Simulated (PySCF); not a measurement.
# C7H11O2Sm at 2 levels of theory: results, times and hardware

C7H11O2Sm has 21 atoms, and is taken here as neutral and with spin multiplicity 1. A run at the TPSSh level (214 basis functions) took 32 s in PySCF, on 4 threads of an Intel Xeon 6975P-C (Granite Rapids), building on an earlier run. Every run below took under a minute.

Neighbour distances include: Sm–O 2.10 Å, Sm–C 2.75 to 2.76 Å, C–O 1.38 Å, C–C 1.41 to 1.42 Å. Single points with forces, computed with PySCF 2.14.0. Settings: Sm lcecp-1-SVP with ECP51, C def2-SVP, H def2-SVP, O def2-SVP (214 functions); density fitting; 5 f electrons in the core, outside the multiplicity; started from an earlier run. Hardware for each run: 4 threads of an Intel Xeon 6975P-C (Granite Rapids).

| Method | Energy (hartree) | HOMO–LUMO gap (eV) | Dipole (D) | Wall time |
| --- | --- | --- | --- | --- |
| BLYP | −458.14121 | 3.13 | 0.54 | 21 s |
| TPSSh | −458.38536 | 4.32 | 0.49 | 32 s |

No ratio is drawn from the two times, because of a start from an earlier run.

The TPSSh run was launched with `OMP_NUM_THREADS=4 python run.py`.

Times are wall-clock times, each measured once on a shared host, where other jobs can slow it. Results belong to these settings; their convergence is not shown here.
